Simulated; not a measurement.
# How long does CCSDT(Q) take for GaSi?

GaSi has 2 atoms, and is taken here with a charge of −1 and with spin multiplicity 5, which need not be its ground state. A run at the CCSDT(Q)/aug-cc-pVDZ level (63 basis functions) finished in 41 s, on 1 thread of an Intel Xeon 6975P-C (Granite Rapids). Every run below took under a minute.

Neighbour distances: Ga–Si 2.42 Å. Single points, computed with an electronic-structure code. Hardware for each run: 1 thread of an Intel Xeon 6975P-C (Granite Rapids).

| Method | Basis | Energy (hartree) | Correlation energy (hartree) | Wall time | Notes |
| --- | --- | --- | --- | --- | --- |
| LDA | aug-cc-pVDZ (63 functions) | −2210.05407 | – | 2.4 s | unrestricted |
| PBE | aug-cc-pVDZ (63 functions) | −2213.80708 | – | 4.8 s | unrestricted |
| r²SCAN | aug-cc-pVDZ (63 functions) | −2214.20000 | – | 11 s | unrestricted |
| HF | aug-cc-pVDZ (63 functions) | −2212.09254 | – | 3.4 s | unrestricted |
| B3LYP | aug-cc-pVDZ (63 functions) | −2214.30762 | – | 7.5 s | unrestricted |
| PBE0 | aug-cc-pVDZ (63 functions) | −2213.86878 | – | 9.0 s | unrestricted |
| ωB97M-V | aug-cc-pVDZ (63 functions) | −2214.11193 | – | 20 s | unrestricted |
| B2PLYP | aug-cc-pVDZ (63 functions) | −2213.69458 | – | 2.9 s | 19 frozen orbitals; unrestricted |
| RPA@PBE | aug-cc-pVDZ (63 functions) | −2212.29792 | −0.23032 | 8.0 s | 19 frozen orbitals; unrestricted |
| FIC-NEVPT4(SD)(8,7) | cc-pVDZ (45 functions) | −2212.21348 | – | 3.0 s | frozen core; restricted open-shell |
| CCSD(T) | aug-cc-pVDZ (63 functions) | −2212.23477 | −0.14223 | 14 s | 19 frozen orbitals; unrestricted |
| CCSDT(Q) | aug-cc-pVDZ (63 functions) | −2212.23665 | −0.14411 | 41 s | 19 frozen orbitals; unrestricted |

No ratio to PBE/aug-cc-pVDZ is drawn for the higher levels, because of different settings or searches for a lower state. The highest filled level lies above zero in at least one run, where the extra charge is then held only by the finite basis. CCSDT(Q)/aug-cc-pVDZ lies 1.88 millihartree below CCSD(T)/aug-cc-pVDZ.

The CCSDT(Q)/aug-cc-pVDZ run was launched with `dft run in.yaml --threads 1 --pin off --events-out ev --progress --plain --max-ram 2393MiB`.

Each time is the wall time of a single run on a shared host, where other jobs can slow it. The times of the program are those of a development build of December 2026. Unless noted, its times include a search for a lower state from other starts. The results hold for the settings shown, and need not be converged.
